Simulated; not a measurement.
# C4H9BGeSi at 3 levels of theory: results, times and hardware

C4H9BGeSi (SMILES BC1=C[SiH2][C]([GeH3])=C1) has 16 atoms, and is taken here as neutral and with spin multiplicity 1. A run at the CCSD(T)/def2-SVP level (165 basis functions) took 2.4 min, on 2 threads of an Intel Xeon at 2.5 GHz (Skylake/Cascade Lake). Every run below took under five minutes.

Neighbour distances include: Ge–C 1.95 Å, Si–C 1.88 to 1.89 Å, C–C 1.36 to 1.50 Å, B–C 1.55 Å. Single points, computed with an electronic-structure code. Hardware for each run: 2 threads of an Intel Xeon at 2.5 GHz (Skylake/Cascade Lake).
- MP2 (def2-TZVPP, 371 functions; 19 frozen orbitals): 63 s; energy −2546.81894 hartree, correlation energy −1.10639 hartree
- CCSD(T) (def2-SVP, 165 functions; 19 frozen orbitals): 2.4 min; energy −2546.18323 hartree, correlation energy −1.03244 hartree

No cost ratio is given, since the runs differ in settings.

Another geometry was used too. Neighbour distances include: Ge–C 1.94 Å, Si–C 1.89 Å, C–C 1.34 to 1.47 Å, B–C 1.54 Å. Single point, computed with an electronic-structure code. Settings: def2-SVP (165 functions); no search from other starts. r²SCAN-D4 took 8.7 s on 2 threads of an Intel Xeon at 2.5 GHz (Skylake/Cascade Lake). Result: energy −2548.47965 hartree, HOMO–LUMO gap 2.85 eV.

The CCSD(T)/def2-SVP run was launched with `dft run input.yaml --threads 2 --pin off --max-ram 5220MiB --events-out events.jsonl --progress --plain --runs-dir runs`.

Times are wall-clock times, each measured once on a shared host, where other jobs can slow it. The program was a development build of December 2026, and later builds may differ in speed. Unless noted, its times include a search for a lower state from other starts. Results belong to these settings; their convergence is not shown here.
